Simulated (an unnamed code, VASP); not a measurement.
# Pb2O2 at 4 levels of theory: results, times and hardware

The system is a slab of composition Pb2O2. A run at the HSE06 level (4 atoms, 6×6×1 k mesh) took 2.3 h in VASP, with 1 MPI rank on an Intel Xeon (Emerald Rapids).

Cell: 4 atoms, edges of 3.648, 3.516 and 29.273 Å, angles of 90°. Single points with forces and stress, run with VASP 6.6.1. Settings: no spin polarisation.

| Method | Basis | k mesh | Gap (eV) | Largest force (eV/Å) | Wall time | Hardware | Notes |
| --- | --- | --- | --- | --- | --- | --- | --- |
| PBE | PAW (O, Pb_d), 520 eV | 8×8×1 | 2.69 | 0.453 | 7.0 min | 1 MPI rank, Intel Xeon |  |
| r²SCAN | PAW (O, Pb_d), 580 eV | 6×6×1 | 3.08 | 0.106 | 21 min | 1 MPI rank, Intel Xeon |  |
| HSE06 | PAW (O, Pb_d), 520 eV | 6×6×1 | 3.62 | 0.136 | 2.3 h | 1 MPI rank, Intel Xeon (Emerald Rapids) |  |
| PBE0 | PAW (O, Pb_d), 520 eV | 6×6×1 | 4.34 | 0.138 | 2.1 h | 1 MPI rank, AMD EPYC (Zen 5) | also fields on a grid |

No ratio to PBE is drawn for r²SCAN, HSE06 or PBE0, since the runs differ in hardware or settings. The times of r²SCAN, HSE06 and PBE0 include a first step with PBE, which took 4.9 min, 4.2 min and 3.2 min.

Another structure of this composition: 4 atoms, edges of 3.557, 3.516 and 29.274 Å, angles of 90°. Single points with forces, stress and bands on a path, run with the unnamed code. Settings: no spin polarisation. Hardware for each run: 4 threads of an Arm Neoverse V2.

| Method | Basis | k mesh | Gap (eV) | Largest force (eV/Å) | Notes |
| --- | --- | --- | --- | --- | --- |
| PBE | PAW, 420 eV | 8×8×1 | 2.58 | 0.408 | also fields on a grid |
| r²SCAN | PAW, 500 eV | 8×8×1 | 2.99 | 0.002 | also fields on a grid |
| HSE06 | PAW, 420 eV | 6×6×1 | 3.57 | 0.204 |  |

No ratio to PBE is drawn for r²SCAN or HSE06, since the runs differ in settings.

Each step of the HSE06 (VASP) run was launched with `mpirun -np 1 vasp_std > vasp.out`.

Each time is the wall time of a single run on a shared host, where other jobs can slow it. The unnamed code was a development build of December 2026. Gaps lie between the cell's highest filled and lowest empty level on the k mesh. The results hold for the settings shown, and need not be converged.
